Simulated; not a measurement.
What PBE and CCSD(T) cost for CH6InNO

CH6InNO has 10 atoms, and is taken here as neutral and with spin multiplicity 1. A run at the CCSD(T)/def2-TZVPP level (227 basis functions) took 2.2 min, on 4 threads of an Arm Neoverse V1.

Neighbour distances include: In–O 2.47 Å, In–N 1.92 Å, In–C 2.11 Å, O–H 0.96 to 1.00 Å. The geometry need not be a minimum. Single points, run with an electronic-structure code. Settings: core potential. Each run used 4 threads of an Arm Neoverse V1.

Method     Basis                       Energy (hartree)  Correlation energy (hartree)  HOMO–LUMO gap (eV)  Wall time  Notes
BLYP-D4    def2-TZVPP (227 functions)  −361.78733        –                             –                   1.7 s
PBE-D4     def2-TZVPP (227 functions)  −361.67533        –                             –                   1.6 s
B97M-V     def2-TZVPP (227 functions)  −361.83209        –                             –                   7.5 s
r²SCAN-D4  def2-TZVPP (227 functions)  −361.84658        –                             –                   3.4 s
B3LYP-D4   def2-TZVPP (227 functions)  −361.94940        –                             –                   2.1 s
PBE0-D4    def2-TZVPP (227 functions)  −361.67211        –                             4.95                2.4 s
ωB97M-V    def2-TZVPP (227 functions)  −361.73480        –                             –                   7.0 s
B2PLYP     def2-TZVPP (227 functions)  −361.52362        –                             –                   5.5 s      7 frozen orbitals
MP2        def2-QZVPP (433 functions)  −361.10157        −1.20195                      –                   17 s       7 frozen orbitals
RPA@PBE    def2-TZVPP (227 functions)  −361.29488        −1.46344                      –                   6.0 s      7 frozen orbitals
CCSD(T)    def2-TZVPP (227 functions)  −360.89900        −1.00999                      –                   2.2 min    7 frozen orbitals

With matching settings and hardware, B2PLYP/def2-TZVPP took about 3.6 times as long as PBE-D4/def2-TZVPP, RPA@PBE/def2-TZVPP about 3.9 times and CCSD(T)/def2-TZVPP about 85 times. No ratio to PBE-D4/def2-TZVPP is drawn for MP2/def2-QZVPP, since the runs differ in settings.

The CCSD(T)/def2-TZVPP run was launched with:
    dft run in.yaml --threads 4 --pin off --events-out ev --progress --plain --max-ram 9574MiB

Times are wall-clock times, each measured once on a shared host, where other jobs can slow it. The program was a development build of December 2026, and later builds may differ in speed. Unless noted, its times include a search for a lower state from other starts. The results hold for the settings shown, and need not be converged.
